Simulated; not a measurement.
How long does CCSD(T) take for CH4FSn?

CH4FSn has 7 atoms, and is taken here with a charge of +1 and with spin multiplicity 1. A run at the CCSD(T)/def2-TZVPP level (168 basis functions) finished in 74 s, on 2 threads of an Arm Neoverse V1.

Neighbour distances: Sn–C 2.00 Å, Sn–H 1.68 Å, F–H 0.94 Å, C–H 1.08 Å. No bond of normal length joins HF and CH3Sn, which come within 1.67 Å. Single points, computed with an electronic-structure code. Settings: def2-TZVPP (168 functions); core potential. Hardware for each run: 2 threads of an Arm Neoverse V1.

Method     Energy (hartree)  Correlation energy (hartree)  HOMO–LUMO gap (eV)  Wall time  Notes
PBE-D4     −354.11618        –                             –                   2.0 s
r²SCAN-D4  −354.27717        –                             –                   4.0 s
B3LYP-D4   −354.34790        –                             –                   2.8 s
PBE0-D4    −354.12372        –                             4.69                2.6 s
ωB97M-V    −354.16239        –                             –                   9.5 s
CCSD(T)    −353.38729        −0.77567                      –                   74 s       6 frozen orbitals

At the same numerical settings on the same kind of machine, r²SCAN-D4 took about 2.1 times as long as PBE-D4, ωB97M-V about 4.9 times and CCSD(T) about 38 times.

The CCSD(T) run was launched with:
    dft run in.yaml --threads 2 --pin off --events-out ev --progress --plain --max-ram 4352MiB

Each time is the wall time of a single run on a host shared with other jobs, which makes it rough. The program was a development build of December 2026, and later builds may differ in speed. Unless noted, its times include a search for a lower state from other starts. Results belong to these settings; their convergence is not shown here.
